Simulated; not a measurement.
Timings for B2H2SO: r²SCAN, CCSD(T) and more

B2H2SO (SMILES BSB=O) has 6 atoms, and is taken here as neutral and with spin multiplicity 1. A run at the CCSD(T)/def2-TZVPP level (163 basis functions) needed 20 s, on 2 threads of an Arm Neoverse V2. Every run below took under a minute.

Neighbour distances: B–S 1.76 to 1.77 Å, B–O 1.19 Å, B–H 1.17 Å. Single points, computed with an electronic-structure code. Hardware for each run: 2 threads of an Arm Neoverse V2.

Method     Basis                    Energy (hartree)  Wall time  Notes
r²SCAN-D4  def2-SVP (70 functions)  −524.06955        0.87 s     no search from other starts
HF         STO-3G (26 functions)    −517.02328        0.08 s

No cost ratio is given, since the runs differ in settings.

Another geometry was used too. Neighbour distances: B–S 1.78 to 1.80 Å, B–O 1.21 Å, B–H 1.20 Å. Single point, computed with an electronic-structure code. Settings: def2-TZVPP (163 functions). CCSD(T) (8 frozen orbitals) took 20 s on 2 threads of an Arm Neoverse V2. Result: energy −523.71435 hartree, correlation energy −0.64774 hartree.

The CCSD(T)/def2-TZVPP run was launched with:
    dft run input.yaml --threads 2 --pin off --max-ram 4350MiB --events-out events.jsonl --progress --plain --runs-dir runs

Each time is the wall time of a single run on a host shared with other jobs, which makes it rough. The times of the program are those of a development build of December 2026. Unless noted, its times include a search for a lower state from other starts. Results belong to these settings; their convergence is not shown here.
